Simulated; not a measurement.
# Timings for C3H9O3Ti: PBE, PBE0 and more

C3H9O3Ti has 16 atoms, and is taken here with a charge of +1 and with spin multiplicity 1. A run at the PBE0-D4/def2-TZVP level (285 basis functions) needed 6.5 s, on 4 threads of an Arm Neoverse V1.

Neighbour distances: Ti–O 1.79 Å, C–O 1.39 Å, C–H 1.12 Å. Single points, run with an electronic-structure code. Settings: def2-TZVP (285 functions); no search from other starts. Each one ran with 4 threads of an Arm Neoverse V1.

| Method | Energy (hartree) | HOMO–LUMO gap (eV) | Wall time | Notes |
| --- | --- | --- | --- | --- |
| PBE-D4 | −1194.29779 | 2.08 | 3.6 s | started from an earlier run |
| B97M-V | −1194.60675 | 2.56 | 18 s | started from an earlier run |
| PBE0-D4 | −1194.29865 | 4.47 | 6.5 s |  |

No ratio to PBE-D4 is drawn for B97M-V or PBE0-D4, because of different settings or a start from an earlier run.

The PBE0-D4 run was launched with `dft run in.yaml --threads 4 --pin off --events-out ev --progress --plain --max-ram 4787MiB`.

Each time is the wall time of a single run on a host shared with other jobs, which makes it rough. The program was a development build of December 2026, and later builds may differ in speed. The results hold for the settings shown, and need not be converged.
